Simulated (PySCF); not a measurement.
# C8H6F2: results and run times by method

C8H6F2 (SMILES C=Cc1cccc(F)c1F) has 16 atoms, and is taken here as neutral and with spin multiplicity 1. A TDDFT calculation at the PBE0/def2-SVPD level (254 basis functions) took 56 s in PySCF, on 1 thread of an Arm Neoverse V1.

Neighbour distances: C–F 1.34 to 1.35 Å, C–C 1.33 to 1.46 Å, C–H 1.08 Å. TDDFT calculations with polarisability, run with PySCF 2.14.0 (with in-house routines). Settings: density fitting.

| Method | Basis | Lowest singlet excitation (eV) | HOMO–LUMO gap (eV) | Wall time | Hardware | Notes |
| --- | --- | --- | --- | --- | --- | --- |
| BLYP | cc-pVDZ (170 functions) | 4.36 | 3.72 | 20 s | 1 thread, Arm Neoverse V2 | 3 singlets and 5 triplets; Tamm–Dancoff; continuum solvent, dimethylsulfoxide |
| PBE0 | def2-SVPD (254 functions) | 4.84 | 5.47 | 56 s | 1 thread, Arm Neoverse V1 | 6 singlets and 2 triplets |

No ratio is drawn from the two times, since the runs differ in hardware and settings.

Times are wall-clock times, each measured once on a shared host, where other jobs can slow it. The results hold for the settings shown, and need not be converged.
